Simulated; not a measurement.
# What SVWN5 and B3LYP5 cost for CH7BFGaSi

CH7BFGaSi has 12 atoms, and is taken here with a charge of −1 and with spin multiplicity 2. A run at the B3LYP5/pcseg-2 level (265 basis functions) took 23 s, on 4 threads of an Arm Neoverse V2.

Neighbour distances include: Ga–B 2.12 Å, Si–C 1.89 Å, B–F 1.34 Å, B–C 1.55 Å. Single point with forces, run with an electronic-structure code. Settings: ANO-RCC-VTZP (265 functions); unrestricted. SVWN5 took 15 s on 4 threads of an Arm Neoverse V2. Result: energy −2395.60063 hartree.

Another geometry was used too. Neighbour distances include: Ga–B 2.14 Å, Si–C 1.97 Å, B–F 1.41 Å, B–C 1.55 Å. The geometry need not be a minimum. Single point with forces, computed with an electronic-structure code. Settings: pcseg-2 (265 functions); unrestricted. B3LYP5 took 23 s on 4 threads of an Arm Neoverse V2. Result: energy −2381.31373 hartree.

The B3LYP5/pcseg-2 run was launched with `dft run in.yaml --threads 4 --pin off --events-out ev --progress --plain --max-ram 10444MiB`.

Times are wall-clock times, each measured once on a host shared with other jobs, which makes it rough. The program was a development build of December 2026, and later builds may differ in speed. Unless noted, its times include a search for a lower state from other starts. The results hold for the settings shown, and need not be converged.
